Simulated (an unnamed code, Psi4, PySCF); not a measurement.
GeNH4O at 16 levels of theory: results, times and hardware

GeNH4O has 7 atoms, and is taken here with a charge of +1 and with spin multiplicity 1. A run at the CCSD(T)/def2-SVPD level (113 basis functions) finished in 90 s in the unnamed code, on 1 thread of an Arm Neoverse V1.

Neighbour distances include: Ge–O 1.77 Å, Ge–N 1.86 Å, Ge–H 1.54 Å, O–H 0.96 Å. Single points, computed with the unnamed code. Settings: def2-SVPD (113 functions). Each one ran with 1 thread of an Arm Neoverse V1.

Method   Energy (hartree)  Correlation energy (hartree)  HOMO–LUMO gap (eV)  Wall time  Notes
PBE      −2208.13447       –                             0.25                12 s
revPBE   −2208.39977       –                             0.25                13 s
r²SCAN   −2208.50980       –                             0.35                24 s
HF       −2206.22214       –                             9.41                6.0 s
B3LYP    −2208.62764       –                             1.45                12 s
PBE0     −2208.16776       –                             1.78                12 s
ωB97M-V  −2208.40676       –                             5.86                1.8 min
B2PLYP   −2208.08216       –                             –                   22 s       11 frozen orbitals
MP2      −2206.78315       −0.56101                      –                   11 s       11 frozen orbitals
RPA@PBE  −2207.11291       −1.00229                      –                   31 s       11 frozen orbitals
CCSD(T)  −2206.84992       −0.62777                      –                   90 s       11 frozen orbitals

At the same numerical settings on the same kind of machine, ωB97M-V took about 18 times as long as HF. No ratio to HF is drawn for some of the others, because of different settings or searches for a lower state. MP2 gives 89 % of the correlation energy of CCSD(T). The T1 diagnostic reaches 0.060, so coupled cluster is less dependable here than usual.

The geometry is the same as above. Single points, computed with Psi4 1.11. Settings: def2-SVPD (113 functions). Hardware for each run: 1 thread of an AMD EPYC 9R45 (Zen 5).

Method      Energy (hartree)  Correlation energy (hartree)  HOMO–LUMO gap (eV)  Notes
SVWN5       −2204.43759       –                             0.25                also forces
TPSS        −2208.58980       –                             0.27                also forces
HF          −2206.22214       –                             9.41                also forces
HSE06       −2208.17339       –                             1.02                also forces
DSD-PBEP86  −2207.49834       –                             –                   11 frozen orbitals; density fitting for correlation
MP2         −2206.78315       −0.56101                      –                   11 frozen orbitals
MP3         −2206.79484       −0.57270                      –                   11 frozen orbitals

The geometry is the same as above. Single points, computed with PySCF 2.14.0. Settings: def2-SVPD (113 functions). Each run used 1 thread of an Intel Xeon at 2.7 GHz.

Method  Energy (hartree)  HOMO–LUMO gap (eV)  Notes
PBE     −2208.13447       0.25
r²SCAN  −2208.50980       0.35
PBE0    −2208.16776       1.78
B2PLYP  −2208.08216       –                   11 frozen orbitals

The CCSD(T) run was launched with:
    dft run run.yaml --threads 1 --pin off --max-ram 3480MiB --events-out events.jsonl --progress --plain --runs-dir runs

Each time is the wall time of a single run on a shared host, where other jobs can slow it. The unnamed code was a development build of December 2026, and later builds may differ in speed. Unless noted, its times include a search for a lower state from other starts. The results hold for the settings shown, and need not be converged.
